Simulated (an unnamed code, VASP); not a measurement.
# LuBi: results and run times by method

The system is a crystal of composition LuBi. A run at the G₀W₀@PBE level (2 atoms, 4×4×4 k mesh) needed 5.0 min in VASP, with 1 MPI rank on an Intel Xeon.

Cell: 2 atoms, space group F-43m, edges of 4.897 Å, angles of 60°, 41.51 Å³ per atom. Single points, run with VASP 6.6.1. Settings: no spin polarisation.

| Method | Basis | k mesh | Gap (eV) | Pressure (GPa) | Wall time | Hardware | Notes |
| --- | --- | --- | --- | --- | --- | --- | --- |
| PBE | PAW (Bi_d, Lu), 600 eV | 4×4×4 | 1.49 | 0.9 | 25 s | 1 MPI rank, Intel Xeon |  |
| r²SCAN | PAW (Bi_d, Lu), 660 eV | 4×4×4 | 1.82 | 0.1 | 4.2 min | 1 MPI rank, AMD EPYC (Zen 3) |  |
| HF | PAW (Bi_d, Lu), 520 eV | 4×4×4 | 7.07 | 4.7 | 61 min | 1 MPI rank, Intel Xeon |  |
| HSE06 | PAW (Bi_d, Lu), 520 eV | 4×4×4 | 2.13 | 0.6 | 48 min | 1 MPI rank, Intel Xeon |  |
| PBE0 | PAW (Bi_d, Lu), 520 eV | 4×4×4 | 2.82 | 0.5 | 54 min | 1 MPI rank, Intel Xeon |  |
| G₀W₀@HSE06 | PAW (Bi_d_GW, Lu), 500 eV | 2×2×2 | 2.15 | – | 6.9 min | 1 MPI rank, Intel Xeon | 81 bands; screening to 80 eV; PRECFOCK = Fast |
| G₀W₀@LDA | PAW (Bi_d_GW, Lu), 500 eV | 2×2×2 | 1.74 | – | 92 s | 1 MPI rank, Intel Xeon | 81 bands; screening to 80 eV; PRECFOCK = Fast |
| G₀W₀@PBE | PAW (Bi_d_GW, Lu), 500 eV | 4×4×4 | 1.95 | – | 5.0 min | 1 MPI rank, Intel Xeon | 51 bands; screening to 60 eV; PRECFOCK = Fast |

No ratio to PBE is drawn for the higher levels, since the runs differ in hardware or settings. The 2.15 eV of G₀W₀@HSE06 is a quasiparticle gap; its starting point has 2.24 eV. The times of r²SCAN, HF, HSE06 and PBE0 include a first step with PBE, which took 61 s, 14 s, 16 s and 18 s. Of the 5.0 min for G₀W₀@PBE, the GW step itself took 2.9 min.

The cell is the same as above. Single points with forces and stress, run with the unnamed code. Settings: no spin polarisation.

| Method | Basis | k mesh | Gap (eV) | Pressure (GPa) | Notes |
| --- | --- | --- | --- | --- | --- |
| PBE | PAW, 420 eV | 4×4×4 | 1.50 | 0.9 |  |
| r²SCAN | PAW, 500 eV | 6×6×6 | 1.81 | 0.0 | also bands on a path |
| HF | PAW, 420 eV | 4×4×4 | 7.00 | 4.9 | also bands on a path |
| HSE06 | PAW, 420 eV | 4×4×4 | 2.14 | 0.6 |  |

The gap is 0.64 eV wider with HSE06 than with PBE.

The starting cell is the same as above. Relaxation of cell and atoms, computed with the unnamed code. Settings: plane waves to 420 eV with PAW; a 4×4×4 k mesh; no spin polarisation. HSE06 result: relaxed volume 42.15 Å³/atom, gap 2.15 eV.

Starting cell: 2 atoms, space group F-43m, edges of 4.938 Å, angles of 60°, 42.57 Å³ per atom. Relaxations of cell and atoms, computed with VASP 6.6.1. Settings: a 6×6×6 k mesh; no spin polarisation.

| Method | Basis | Relaxed volume (Å³/atom) | Gap (eV) | Wall time | Hardware |
| --- | --- | --- | --- | --- | --- |
| PBEsol | PAW (Bi_d, Lu), 600 eV | 40.62 | 1.42 | 75 s | 1 MPI rank, Intel Xeon (Emerald Rapids) |
| r²SCAN | PAW (Bi_d, Lu), 660 eV | 41.65 | 1.82 | 11 min | 1 MPI rank, Intel Xeon |

No ratio is drawn from the two times, since the runs differ in hardware and settings. The time of r²SCAN includes a first relaxation with PBE, which took 3.0 min.

Each step of the G₀W₀@PBE run was launched with `mpirun -np 1 vasp_std > vasp.out`.

Each time is the wall time of a single run on a shared host, where other jobs can slow it. The unnamed code was a development build of December 2026. Gaps are read on the k mesh, which can miss the band edges. The 2×2×2 mesh is coarse, and a denser one would cost more. Results belong to these settings; their convergence is not shown here.
